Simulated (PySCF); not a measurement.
# What ωB97X-D and PBE0 cost for C7H8OS

C7H8OS (SMILES COc1ccc(S)cc1) has 17 atoms, and is taken here as neutral and with spin multiplicity 1. A TDDFT calculation at the PBE0/def2-SVPD level (254 basis functions) finished in 81 s in PySCF, on 1 thread of an Intel Xeon Platinum 8488C (Sapphire Rapids). Every run below took under five minutes.

Neighbour distances include: C–S 1.77 Å, C–O 1.36 to 1.41 Å, C–C 1.38 to 1.40 Å, S–H 1.33 Å. TDDFT calculations with polarisability, run with PySCF 2.14.0 (with in-house routines). Settings: density fitting. Each run used 1 thread of an Intel Xeon Platinum 8488C (Sapphire Rapids).
- PBE0 (def2-SVPD, 254 functions; 6 singlets and 2 triplets): 81 s; lowest singlet excitation 4.52 eV, HOMO–LUMO gap 5.47 eV
- ωB97X-D (cc-pVDZ, 170 functions; 3 singlets): 42 s; lowest singlet excitation 4.85 eV, HOMO–LUMO gap 9.04 eV

No ratio is drawn from the two times, since the runs differ in settings.

Times are wall-clock times, each measured once on a host shared with other jobs, which makes it rough. Results belong to these settings; their convergence is not shown here.
